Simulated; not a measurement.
# What HF and r²SCAN cost for GaSiH4O

GaSiH4O (SMILES [OH][Ga].[SiH3]) has 7 atoms, and is taken here as neutral and with spin multiplicity 2. A run at the r²SCAN-D4/def2-SVP level (84 basis functions) took 8.8 s, on 1 thread of an Intel Xeon at 2.5 GHz (Skylake/Cascade Lake). Every run below took under a minute.

Neighbour distances: Ga–O 1.74 Å, Si–H 1.46 Å, O–H 0.95 Å. No bond of normal length joins GaHO and SiH3, which come within 3.31 Å. Single points, run with an electronic-structure code. Settings: unrestricted. Hardware for each run: 1 thread of an Intel Xeon at 2.5 GHz (Skylake/Cascade Lake).
- r²SCAN-D4 (def2-SVP, 84 functions; no search from other starts): 8.8 s; energy −2291.46202 hartree
- HF (STO-3G, 36 functions): 29 s; energy −2262.64376 hartree

No cost ratio is given, since the runs differ in settings. ⟨S²⟩ of the unrestricted determinant reaches 1.62, against 0.75 for a pure spin state.

The r²SCAN-D4/def2-SVP run was launched with `dft run input.yaml --threads 1 --pin off --max-ram 2610MiB --events-out events.jsonl --progress --plain --runs-dir runs`.

Each time is the wall time of a single run on a shared host, where other jobs can slow it. The times of the program are those of a development build of December 2026. Unless noted, its times include a search for a lower state from other starts. The results hold for the settings shown, and need not be converged.
